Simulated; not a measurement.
# The cost of calculations on C4H8O2

C4H8O2 has 14 atoms, and is taken here with a charge of +1 and with spin multiplicity 2. A run at the B3LYP/6-31G* level (106 basis functions) took 35 s, on 1 thread of an Arm Neoverse V1. Every run below took under a minute.

Neighbour distances: C–O 1.20 to 1.42 Å, C–C 1.50 to 1.53 Å, C–H 1.09 Å. Single points, computed with an electronic-structure code. Settings: unrestricted. Each run used 1 thread of an Arm Neoverse V1.
- HF (3-21G, 70 functions): 6.0 s; energy −303.83798 hartree
- B3LYP (6-31G*, 106 functions): 35 s; energy −307.33582 hartree

No cost ratio is given, since the runs differ in settings.

The B3LYP/6-31G* run was launched with `dft run input.yaml --threads 1 --pin off --max-ram 3480MiB --events-out events.jsonl --progress --plain --runs-dir runs`.

Times are wall-clock times, each measured once on a shared host, where other jobs can slow it. The program was a development build of December 2026, and later builds may differ in speed. Unless noted, its times include a search for a lower state from other starts. The results hold for the settings shown, and need not be converged.
